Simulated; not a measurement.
# How long does CCSD(T) take for CH3Zr?

CH3Zr has 5 atoms, and is taken here with a charge of +1 and with spin multiplicity 7, which need not be its ground state. A run at the CCSD(T)/def2-SVP level (60 basis functions) needed 1.8 s, on 1 thread of an Arm Neoverse V2.

Neighbour distances: Zr–C 2.52 Å, C–H 1.09 Å. Single points, run with an electronic-structure code. Settings: def2-SVP (60 functions); core potential. Each run used 1 thread of an Arm Neoverse V2.

| Method | Energy (hartree) | Correlation energy (hartree) | Wall time | Notes |
| --- | --- | --- | --- | --- |
| PBE | −86.06797 | – | 43 s | unrestricted |
| revPBE | −86.15263 | – | 34 s | unrestricted |
| r²SCAN | −86.12305 | – | 83 s | unrestricted |
| HF | −85.41322 | – | 5.5 s | unrestricted |
| B3LYP | −86.12924 | – | 21 s | unrestricted |
| PBE0 | −86.05710 | – | 16 s | unrestricted |
| ωB97M-V | −85.98545 | – | 4.3 min | unrestricted |
| B2PLYP | −85.89427 | – | 78 s | 5 frozen orbitals; unrestricted |
| RPA@PBE | −85.70621 | −0.31444 | 41 s | 5 frozen orbitals; unrestricted |
| SC-NEVPT2(10,11) | −85.53940 | – | 33 s | frozen core; restricted open-shell |
| CCSD(T) | −85.56945 | −0.16441 | 1.8 s | 5 frozen orbitals; restricted open-shell; no search from other starts |

No ratio to PBE is drawn for the higher levels, because of different settings or searches for a lower state.

The CCSD(T) run was launched with `dft run in.yaml --threads 1 --pin off --events-out ev --progress --plain --max-ram 2393MiB`.

Each time is the wall time of a single run on a host shared with other jobs, which makes it rough. The times of the program are those of a development build of December 2026. Unless noted, its times include a search for a lower state from other starts. The results hold for the settings shown, and need not be converged.
